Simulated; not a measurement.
How long does r²SCAN take for PbF3?

The system is a crystal of composition PbF3. A relaxation of cell and atoms at the r²SCAN level (8 atoms, 4×4×4 k mesh) took 62 s, on 1 thread of an Arm Neoverse V1.

Starting cell: 8 atoms, space group Pm-3n, edges of 5.054 Å, angles of 90°, 16.14 Å³ per atom. Relaxations of cell and atoms, run with an electronic-structure code. Settings: a 4×4×4 k mesh; no spin polarisation. Each one ran with 1 thread of an Arm Neoverse V1.

Method  Basis        Relaxed volume (Å³/atom)  Gap (eV)  Wall time
PBE     PAW, 420 eV  12.73                     none      24 s
r²SCAN  PAW, 500 eV  11.64                     none      62 s

No ratio is drawn from the two times, since the runs differ in settings.

The r²SCAN run was launched with:
    dft run input.yaml --threads 1 --pin off --max-ram 3072MiB --backend cpu --events-out ev --progress --plain --runs-dir out

Each time is the wall time of a single run on a shared host, where other jobs can slow it. The times of the program are those of a development build of December 2026. Results belong to these settings; their convergence is not shown here.
